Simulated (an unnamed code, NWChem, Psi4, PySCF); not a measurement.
# What PBE and CCSDT cost for CsCl

CsCl (SMILES [Cl][Cs]) has 2 atoms, and is taken here as neutral and with spin multiplicity 1. A run at the CCSDT/ANO-RCC-VDZP level (65 basis functions) finished in 9.6 s in the unnamed code, on 1 thread of an Arm Neoverse V1.

Neighbour distances: Cs–Cl 2.91 Å. Single points, computed with the unnamed code. Each run used 1 thread of an Arm Neoverse V1.

| Method | Basis | Energy (hartree) | Correlation energy (hartree) | HOMO–LUMO gap (eV) | Wall time | Notes |
| --- | --- | --- | --- | --- | --- | --- |
| PBE | def2-TZVPP (78 functions) | −480.26751 | – | 3.20 | 4.2 s | core potential |
| SVWN5 | def2-TZVPP (78 functions) | −478.89825 | – | 3.38 | 2.4 s | core potential |
| r²SCAN | def2-TZVPP (78 functions) | −480.43155 | – | 4.07 | 9.6 s | core potential |
| HF | def2-TZVPP (78 functions) | −479.45263 | – | 8.86 | 0.79 s | core potential |
| B3LYP | def2-TZVPP (78 functions) | −480.47370 | – | 4.41 | 5.4 s | core potential |
| HSE06 | def2-TZVPP (78 functions) | −480.28913 | – | 4.23 | 4.8 s | core potential |
| PBE0 | def2-TZVPP (78 functions) | −480.29844 | – | 4.90 | 4.5 s | core potential |
| B2PLYP | def2-TZVPP (78 functions) | −480.25082 | – | – | 6.3 s | 5 frozen orbitals; core potential |
| MP2 | def2-TZVPP (78 functions) | −479.78978 | −0.33714 | – | 0.89 s | 5 frozen orbitals; core potential |
| RPA@PBE | def2-TZVPP (78 functions) | −479.98588 | −0.54904 | – | 6.9 s | 5 frozen orbitals; core potential |
| CCSD(T) | def2-TZVPP (78 functions) | −479.83011 | −0.37748 | – | 3.3 s | 5 frozen orbitals; core potential |
| CCSDT | ANO-RCC-VDZP (65 functions) | −8244.25639 | −0.16614 | – | 9.6 s | 32 frozen orbitals; scalar-relativistic |

At the same numerical settings on the same kind of machine, r²SCAN/def2-TZVPP took about 2.3 times as long as PBE/def2-TZVPP. No ratio to PBE/def2-TZVPP is drawn for the other higher levels, because of different settings, a very short run or possibly different loads on the hosts. MP2/def2-TZVPP gives 89 % of the correlation energy of CCSD(T)/def2-TZVPP.

The geometry is the same as above. Single points, run with Psi4 1.11. Settings: def2-TZVPP (78 functions); core potential.

| Method | Energy (hartree) | Correlation energy (hartree) | HOMO–LUMO gap (eV) | Dipole (D) | Hardware | Notes |
| --- | --- | --- | --- | --- | --- | --- |
| PBE | −480.26751 | – | 3.20 | 9.73 | 1 thread, AMD EPYC 7R43 (Zen 3) |  |
| r²SCAN | −480.43152 | – | 4.07 | 10.16 | 1 thread, Intel Xeon 6975P-C (Granite Rapids) | also forces |
| HF | −479.45263 | – | 8.86 | 10.82 | 1 thread, AMD EPYC 7R43 (Zen 3) | also forces |
| ωB97M-V | −480.35879 | – | 7.58 | 10.37 | 1 thread, Intel Xeon 6975P-C (Granite Rapids) |  |
| DSD-PBEP86 | −480.05394 | – | – | – | 1 thread, Intel Xeon 6975P-C (Granite Rapids) | 5 frozen orbitals; density fitting for correlation |
| MP2 | −479.78978 | −0.33714 | – | – | 1 thread, AMD EPYC 7R43 (Zen 3) | 5 frozen orbitals |
| MP3 | −479.81895 | −0.36632 | – | – | 1 thread, Intel Xeon 6975P-C (Granite Rapids) | 5 frozen orbitals |
| CCSD(T) | −479.83011 | −0.37748 | – | – | 1 thread, AMD EPYC 7R43 (Zen 3) | 5 frozen orbitals |

MP2 gives 89 % of the correlation energy of CCSD(T).

The geometry is the same as above. Single points, computed with NWChem 7.3.0. Settings: def2-TZVPP (78 functions); core potential.

| Method | Energy (hartree) | Correlation energy (hartree) | HOMO–LUMO gap (eV) | Dipole (D) | Hardware | Notes |
| --- | --- | --- | --- | --- | --- | --- |
| PBE | −480.26751 | – | 3.20 | 9.73 | 1 thread, AMD EPYC 9R45 (Zen 5) | also forces |
| r²SCAN | −480.43156 | – | 4.07 | 10.16 | 1 thread, AMD EPYC 9R45 (Zen 5) | also forces |
| HF | −479.45263 | – | 8.86 | 10.82 | 1 thread, AMD EPYC 9R45 (Zen 5) | also forces |
| B3LYP | −480.47370 | – | 4.40 | 10.07 | 1 thread, AMD EPYC 9R45 (Zen 5) | also forces |
| B2PLYP | −480.25082 | – | – | – | 1 thread, Intel Xeon Platinum 8488C (Sapphire Rapids) | 5 frozen orbitals |
| MP2 | −479.78978 | −0.33714 | – | – | 1 thread, AMD EPYC 9R45 (Zen 5) | 5 frozen orbitals; also forces |
| MP3 | −479.81895 | −0.36632 | – | – | 1 thread, Intel Xeon Platinum 8488C (Sapphire Rapids) | 5 frozen orbitals |
| CCSD(T) | −479.83011 | −0.37748 | – | – | 1 thread, AMD EPYC 9R45 (Zen 5) | 5 frozen orbitals |

MP2 gives 89 % of the correlation energy of CCSD(T).

The geometry is the same as above. Single points, run with PySCF 2.14.0. Settings: core potential. Each run used 1 thread of an Arm Neoverse V2.

| Method | Basis | Energy (hartree) | Correlation energy (hartree) | HOMO–LUMO gap (eV) | Dipole (D) | Notes |
| --- | --- | --- | --- | --- | --- | --- |
| PBE | def2-TZVPP (78 functions) | −480.26751 | – | 3.20 | 9.73 |  |
| r²SCAN | def2-TZVPP (78 functions) | −480.43154 | – | 4.07 | 10.16 |  |
| B3LYP | def2-TZVPP (78 functions) | −480.47370 | – | 4.40 | 10.07 |  |
| B2PLYP | def2-TZVPP (78 functions) | −480.25082 | – | – | – | 5 frozen orbitals |
| MP2 | SBKJC (16 functions) | −14.91942 | −0.03065 | – | – | unrestricted |
| CCSD(T) | def2-TZVPP (78 functions) | −479.83011 | −0.37748 | – | – | 5 frozen orbitals |

The CCSDT/ANO-RCC-VDZP run was launched with `dft run in.yaml --threads 1 --pin off --max-ram 2610MiB --events-out events.jsonl --progress --plain --runs-dir runs`.

Each time is the wall time of a single run on a shared host, where other jobs can slow it. The times of the unnamed code are those of a development build of December 2026. Unless noted, its times include a search for a lower state from other starts. Results belong to these settings; their convergence is not shown here.
